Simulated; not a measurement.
# Timings for K2MnS2: PBE and r²SCAN

The system is a crystal of composition K2MnS2. A run at the r²SCAN level (5 atoms, 8×8×8 k mesh) needed 7.1 min, on 1 thread of an Arm Neoverse N1.

Starting cell: 5 atoms, space group Cmmm, edges of 8.244, 8.244 and 4.174 Å, angles of 90°, 90° and 145.9°, 31.80 Å³ per atom. Relaxation of cell and atoms, computed with an electronic-structure code. Further output: populations. Settings: plane waves to 420 eV with PAW; an 8×8×8 k mesh; spin-polarised. PBE took 17 min on 1 thread of an Arm Neoverse N1. Result: relaxed volume 32.41 Å³/atom, no gap, net moment 4.95 μB.

Another cell: 5 atoms, space group Cmmm, edges of 8.223, 8.223 and 4.220 Å, angles of 90°, 90° and 145.4°, 32.41 Å³ per atom. Single point with forces, stress and populations, computed with an electronic-structure code. Settings: plane waves to 500 eV with PAW; an 8×8×8 k mesh; spin-polarised. r²SCAN took 7.1 min on 1 thread of an Arm Neoverse N1. Result: gap 0.40 eV, pressure −0.3 GPa, largest force 0.099 eV/Å, net moment 5.00 μB.

The r²SCAN run was launched with `dft run input.yaml --threads 1 --pin off --max-ram 2560MiB --backend cpu --events-out ev --progress --plain --runs-dir out`.

Each time is the wall time of a single run on a host shared with other jobs, which makes it rough. The times of the program are those of a development build of December 2026. With spin, its times can include a search for a lower state. Gaps are read on the k mesh, which can miss the band edges. Some runs may not have reached the lowest state. Results belong to these settings; their convergence is not shown here.
